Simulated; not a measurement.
# C12H4N4 at 4 levels of theory: results, times and hardware

C12H4N4 has 20 atoms, and is taken here with a charge of +1 and with spin multiplicity 2. A run at the PBE0-D4/def2-SVP level (244 basis functions) finished in 12 s, on 4 threads of an Arm Neoverse V2. Every run below took under a minute.

Neighbour distances: C–N 1.18 Å, C–C 1.37 to 1.44 Å, C–H 1.10 Å. Single points, computed with an electronic-structure code. Settings: def2-SVP (244 functions); unrestricted; no search from other starts. Hardware for each run: 4 threads of an Arm Neoverse V2.
- PBE-D4 (started from an earlier run): 7.5 s; energy −676.97854 hartree
- BHLYP-D4 (started from an earlier run): 15 s; energy −677.35058 hartree
- PBE0-D4: 12 s; energy −676.96615 hartree
- r²SCAN0-D4 (started from an earlier run): 25 s; energy −677.24748 hartree

No ratio to PBE-D4 is drawn for BHLYP-D4, PBE0-D4 or r²SCAN0-D4, because of different settings or a start from an earlier run. ⟨S²⟩ of the unrestricted determinant reaches 0.97, against 0.75 for a pure spin state.

The PBE0-D4 run was launched with `dft run in.yaml --threads 4 --pin off --events-out ev --progress --plain --max-ram 6963MiB`.

Each time is the wall time of a single run on a host shared with other jobs, which makes it rough. The times of the program are those of a development build of December 2026. Results belong to these settings; their convergence is not shown here.
